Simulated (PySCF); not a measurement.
# How long does PBE0 take for C3H9Bi?

C3H9Bi has 13 atoms, and is taken here with a charge of +2 and with spin multiplicity 1. A run at the PBE0 level (113 basis functions) finished in 13 s in PySCF, on 2 threads of an Arm Neoverse V2, building on an earlier run. Every run below took under a minute.

Neighbour distances: C–Bi 2.28 Å, C–H 1.10 to 1.11 Å. Single points with forces, computed with PySCF 2.14.0. Settings: Bi def2-SVP with ECP60, C def2-SVP, H def2-SVP (113 functions); density fitting; started from an earlier run. Each one ran with 2 threads of an Arm Neoverse V2.
- BLYP: 8.4 s; energy −333.37845 hartree, HOMO–LUMO gap 2.71 eV
- TPSS: 18 s; energy −333.45945 hartree, HOMO–LUMO gap 2.97 eV
- PBE0: 13 s; energy −333.33077 hartree, HOMO–LUMO gap 4.70 eV
- ωB97X: 14 s; energy −333.48027 hartree, HOMO–LUMO gap 8.83 eV

No ratio to BLYP is drawn for TPSS, PBE0 or ωB97X, because of a start from an earlier run.

The PBE0 run was launched with `OMP_NUM_THREADS=2 python run.py`.

Each time is the wall time of a single run on a shared host, where other jobs can slow it. Results belong to these settings; their convergence is not shown here.
